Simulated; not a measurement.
# What HF and r²SCAN cost for CH3BBrClSi

CH3BBrClSi (SMILES Cl[SiH2]C=BBr) has 8 atoms, and is taken here as neutral and with spin multiplicity 1. A run at the r²SCAN-D4/def2-SVP level (111 basis functions) finished in 2.0 s, on 2 threads of an Arm Neoverse V2. Every run below took under ten seconds.

Neighbour distances include: B–Br 1.81 Å, Si–Cl 2.02 Å, Si–C 1.88 Å, B–C 1.38 Å. Single points, computed with an electronic-structure code. Hardware for each run: 2 threads of an Arm Neoverse V2.
- r²SCAN-D4 (def2-SVP, 111 functions; no search from other starts): 2.0 s; energy −3387.94869 hartree
- HF (STO-3G, 49 functions): 0.22 s; energy −3348.41120 hartree

No cost ratio is given, since the runs differ in settings.

The r²SCAN-D4/def2-SVP run was launched with `dft run input.yaml --threads 2 --pin off --max-ram 4350MiB --events-out events.jsonl --progress --plain --runs-dir runs`.

Each time is the wall time of a single run on a host shared with other jobs, which makes it rough. The times of the program are those of a development build of December 2026. Unless noted, its times include a search for a lower state from other starts. The results hold for the settings shown, and need not be converged.
